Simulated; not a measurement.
# In4Sb4H14 at 3 levels of theory: results, times and hardware

In4Sb4H14 has 22 atoms, and is taken here with a charge of −1 and with spin multiplicity 2. A run at the PBE0-D4/def2-TZVP level (484 basis functions) needed 11 s, on one NVIDIA H100 GPU and 2 threads of an AMD EPYC 7R13 (Zen 3). Every run below took under a minute.

Neighbour distances: In–Sb 2.85 to 2.96 Å, Sb–H 1.70 to 1.71 Å, In–H 1.72 to 1.73 Å. Single points, computed with an electronic-structure code. Settings: def2-TZVP (484 functions); unrestricted; no search from other starts; density fitting; core potential. Each run used one NVIDIA H100 GPU and 2 threads of an AMD EPYC 7R13 (Zen 3).
- PBE-D4 (started from an earlier run): 5.5 s; energy −1730.05151 hartree
- B97M-V (started from an earlier run): 18 s; energy −1730.07040 hartree
- PBE0-D4: 11 s; energy −1730.10613 hartree

No ratio to PBE-D4 is drawn for B97M-V or PBE0-D4, because of different settings or a start from an earlier run. The highest filled level lies above zero in at least one run, where the extra charge is then held only by the finite basis.

The PBE0-D4 run was launched with `dft run in.yaml --threads 2 --pin off --events-out ev --progress --plain --max-ram 32768MiB --backend cuda --devices 0, --max-vram 18GiB`.

Times are wall-clock times, each measured once on a host shared with other jobs, which makes it rough. Other jobs may have used the GPU too. The program was a development build of December 2026, and later builds may differ in speed. Results belong to these settings; their convergence is not shown here.
